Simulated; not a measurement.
# C11H14O3S at 2 levels of theory: results, times and hardware

C11H14O3S (SMILES CC(C)(C(=O)c1ccccc1)S(C)(=O)=O) has 29 atoms, and is taken here as neutral and with spin multiplicity 3, which need not be its ground state. A run at the PBE0-D4/def2-SVP level (284 basis functions) finished in 46 s, on 4 threads of an AMD EPYC 7R43 (Zen 3). Every run below took under a minute.

Neighbour distances include: S–O 1.46 to 1.47 Å, C–S 1.78 to 1.85 Å, C–O 1.21 Å, C–C 1.39 to 1.54 Å. Single points, run with an electronic-structure code. Settings: def2-SVP (284 functions); unrestricted; no search from other starts. Each one ran with 4 threads of an AMD EPYC 7R43 (Zen 3).
- PBE-D4 (started from an earlier run): 25 s; energy −1049.76917 hartree
- PBE0-D4: 46 s; energy −1049.83431 hartree

No cost ratio is given, since the runs differ in settings.

The PBE0-D4 run was launched with `dft run in.yaml --threads 4 --pin off --events-out ev --progress --plain --max-ram 6963MiB`.

Each time is the wall time of a single run on a host shared with other jobs, which makes it rough. The times of the program are those of a development build of December 2026. The results hold for the settings shown, and need not be converged.
